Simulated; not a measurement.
# BiSbS4 at 2 levels of theory: results, times and hardware

The system is a crystal of composition BiSbS4. A run at the r²SCAN level (6 atoms, 6×8×6 k mesh) needed 70 s, on 1 thread of an AMD EPYC (Zen 3). Every run below took under five minutes.

Cell: 6 atoms, space group P2/m, edges of 6.722, 3.816 and 6.816 Å, angles of 90°, 92.1° and 90°, 29.12 Å³ per atom. Single points with forces and stress, run with an electronic-structure code. Settings: a 6×8×6 k mesh; no spin polarisation. Each run used 1 thread of an AMD EPYC (Zen 3).
- PBE (plane waves to 420 eV with PAW; also bands on a path, DOS, Bader charges and populations): 3.4 min; no gap, pressure 0.0 GPa, largest force 0.007 eV/Å
- r²SCAN (plane waves to 500 eV with PAW): 70 s; gap 0.11 eV, pressure −1.5 GPa, largest force 0.217 eV/Å

No cost ratio is given, since the runs differ in settings.

The r²SCAN run was launched with `dft run input.yaml --threads 1 --pin off --max-ram 2560MiB --backend cpu --events-out ev --progress --plain --runs-dir out`.

Times are wall-clock times, each measured once on a shared host, where other jobs can slow it. The times of the program are those of a development build of December 2026. Gaps are read on the k mesh, which can miss the band edges. Results belong to these settings; their convergence is not shown here.
